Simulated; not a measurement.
# How long does CCSD(T) take for BH2TeCl?

BH2TeCl has 5 atoms, and is taken here with a charge of +1 and with spin multiplicity 2. A run at the CCSD(T)/def2-TZVPP level (151 basis functions) took 2.6 min, on 2 threads of an Arm Neoverse V2. Every run below took under five minutes.

Neighbour distances: B–Te 2.12 Å, B–Cl 1.74 Å, Te–H 1.66 Å, B–H 1.19 Å. Single points, computed with an electronic-structure code. Settings: unrestricted; core potential. Hardware for each run: 2 threads of an Arm Neoverse V2.

| Method | Basis | Energy (hartree) | Correlation energy (hartree) | Wall time | Notes |
| --- | --- | --- | --- | --- | --- |
| PBE-D4 | def2-TZVPP (151 functions) | −753.76820 | – | 5.5 s |  |
| r²SCAN-D4 | def2-TZVPP (151 functions) | −754.05961 | – | 12 s |  |
| B3LYP-D4 | def2-TZVPP (151 functions) | −754.11630 | – | 7.5 s |  |
| PBE0-D4 | def2-TZVPP (151 functions) | −753.82723 | – | 5.5 s |  |
| ωB97M-V | def2-TZVPP (151 functions) | −753.93285 | – | 16 s |  |
| B2PLYP | def2-TZVPP (151 functions) | −753.66739 | – | 8.5 s | 10 frozen orbitals |
| MP2 | def2-QZVPP (269 functions) | −753.02756 | −0.90217 | 16 s | 10 frozen orbitals |
| CCSD(T) | def2-TZVPP (151 functions) | −752.86403 | −0.75420 | 2.6 min | 10 frozen orbitals |

No ratio to PBE-D4/def2-TZVPP is drawn for the higher levels, because of different settings or searches for a lower state.

The CCSD(T)/def2-TZVPP run was launched with `dft run in.yaml --threads 2 --pin off --events-out ev --progress --plain --max-ram 4352MiB`.

Times are wall-clock times, each measured once on a shared host, where other jobs can slow it. The times of the program are those of a development build of December 2026. Unless noted, its times include a search for a lower state from other starts. The results hold for the settings shown, and need not be converged.
